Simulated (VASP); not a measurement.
# Timings for BaSr3: PBEsol and r²SCAN

The system is a crystal of composition BaSr3. A run at the r²SCAN level (4 atoms, 10×10×10 k mesh) needed 52 min in VASP, with 1 MPI rank on an Intel Xeon (Emerald Rapids).

Cell: 4 atoms, space group I4/mmm, edges of 7.562 Å, angles of 131.5°, 131.5° and 71°, 59.40 Å³ per atom. Single points with forces and stress, run with VASP 6.6.1. Settings: plane waves to 520 eV with PAW (Ba_sv, Sr_sv); no spin polarisation.

| Method | k mesh | Gap (eV) | Pressure (GPa) | Wall time | Hardware | Notes |
| --- | --- | --- | --- | --- | --- | --- |
| PBEsol | 5×5×5 | none | −0.9 | 65 s | 1 MPI rank, Intel Xeon 6975P-C (Granite Rapids) |  |
| r²SCAN | 10×10×10 | none | 0.0 | 52 min | 1 MPI rank, Intel Xeon (Emerald Rapids) | also fields on a grid |

No cost ratio is given, since the runs differ in hardware and settings. The time of r²SCAN includes a first step with PBE, which took 8.7 min.

Each step of the r²SCAN run was launched with `mpirun -np 1 vasp_std > vasp.out`.

Each time is the wall time of a single run on a host shared with other jobs, which makes it rough. Results belong to these settings; their convergence is not shown here.
